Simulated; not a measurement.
# What PBE and r²SCAN cost for Ca3S

The system is a crystal of composition Ca3S. A relaxation of cell and atoms at the r²SCAN level (4 atoms, 10×10×10 k mesh) took 80 s, on 1 thread of an Arm Neoverse V2.

Starting cell: 4 atoms, space group Pm-3m, edges of 4.692 Å, angles of 90°, 25.82 Å³ per atom. Relaxations of cell and atoms, computed with an electronic-structure code. Settings: a 10×10×10 k mesh; no spin polarisation.

| Method | Basis | Relaxed volume (Å³/atom) | Gap (eV) | Wall time | Hardware |
| --- | --- | --- | --- | --- | --- |
| PBE | PAW, 420 eV | 30.66 | none | 46 s | 1 thread, Arm Neoverse V1 |
| r²SCAN | PAW, 500 eV | 30.51 | none | 80 s | 1 thread, Arm Neoverse V2 |

No ratio is drawn from the two times, since the runs differ in hardware and settings.

The r²SCAN run was launched with `dft run input.yaml --threads 1 --pin off --max-ram 2560MiB --backend cpu --events-out ev --progress --plain --runs-dir out`.

Each time is the wall time of a single run on a shared host, where other jobs can slow it. The times of the program are those of a development build of December 2026. Results belong to these settings; their convergence is not shown here.
